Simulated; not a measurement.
Sn2H2O3Cl2: results and run times by method

Sn2H2O3Cl2 (SMILES [OH][Sn]([OH])([Cl])[O][Sn][Cl]) has 9 atoms, and is taken here as neutral and with spin multiplicity 1. A run at the CCSD(T)/def2-SVP level (140 basis functions) finished in 2.1 min, on 2 threads of an Intel Xeon at 2.5 GHz (Skylake/Cascade Lake). Every run below took under five minutes.

Neighbour distances: Sn–Cl 2.36 to 2.47 Å, Sn–O 1.99 to 2.01 Å, O–H 0.98 Å. Single points, run with an electronic-structure code. Settings: core potential. Each one ran with 2 threads of an Intel Xeon at 2.5 GHz (Skylake/Cascade Lake).

Method   Basis                       Energy (hartree)  Correlation energy (hartree)  HOMO–LUMO gap (eV)  Dipole (D)  Wall time  Notes
PBE0     def2-SVPD (203 functions)   −1575.09374       –                             5.38                4.22        29 s       also forces
MP2      def2-TZVPP (305 functions)  −1573.50324       −1.72929                      –                   –           40 s       21 frozen orbitals
CCSD(T)  def2-SVP (140 functions)    −1572.23783       −1.09866                      –                   –           2.1 min    21 frozen orbitals

No ratio to PBE0/def2-SVPD is drawn for MP2/def2-TZVPP or CCSD(T)/def2-SVP, since the runs differ in settings.

Another geometry was used too. Neighbour distances: Sn–Cl 2.22 to 2.34 Å, Sn–O 1.89 to 2.01 Å, O–H 0.96 Å. Single point, computed with an electronic-structure code. Settings: def2-SVP (140 functions); no search from other starts; core potential. r²SCAN-D4 took 5.7 s on 2 threads of an Intel Xeon at 2.5 GHz (Skylake/Cascade Lake). Result: energy −1575.56103 hartree.

The CCSD(T)/def2-SVP run was launched with:
    dft run input.yaml --threads 2 --pin off --max-ram 4350MiB --events-out events.jsonl --progress --plain --runs-dir runs

Times are wall-clock times, each measured once on a host shared with other jobs, which makes it rough. The program was a development build of December 2026, and later builds may differ in speed. Unless noted, its times include a search for a lower state from other starts. Results belong to these settings; their convergence is not shown here.
